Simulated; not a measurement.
# PdSe2 at 10 levels of theory: results, times and hardware

PdSe2 has 3 atoms, and is taken here as neutral and with spin multiplicity 5, which need not be its ground state. A run at the RPA@PBE/def2-TZVP level (136 basis functions) finished in 16 s, on 4 threads of an Arm Neoverse V1, building on an earlier run.

Neighbour distances: Pd–Se 2.52 Å, Se–Se 2.28 Å. Single points, computed with an electronic-structure code. Settings: def2-TZVP (136 functions); unrestricted; no search from other starts; core potential; started from an earlier run. Each one ran with 4 threads of an Arm Neoverse V1.

| Method | Energy (hartree) | Correlation energy (hartree) | Wall time | Notes |
| --- | --- | --- | --- | --- |
| PBE-D4 | −4930.28548 | – | 14 s |  |
| revPBE-D4 | −4930.65253 | – | 21 s |  |
| B97M-V | −4930.08066 | – | 93 s |  |
| r²SCAN-D4 | −4931.00059 | – | 53 s |  |
| CAM-B3LYP-D4 | −4931.16860 | – | 10 s |  |
| HSE06-D4 | −4930.40234 | – | 8.5 s |  |
| PBE0-D4 | −4930.39640 | – | 8.5 s |  |
| B2PLYP | −4930.06424 | – | 11 s | 18 frozen orbitals |
| MP2 | −4927.67837 | −0.96709 | 4.4 s | 18 frozen orbitals |
| RPA@PBE | −4928.03667 | −1.42405 | 16 s | 18 frozen orbitals |

No ratio to PBE-D4 is drawn for the higher levels, because of a start from an earlier run.

The RPA@PBE run was launched with `dft run in.yaml --threads 4 --pin off --events-out ev --progress --plain --max-ram 3916MiB`.

Each time is the wall time of a single run on a host shared with other jobs, which makes it rough. The program was a development build of December 2026, and later builds may differ in speed. The results hold for the settings shown, and need not be converged.
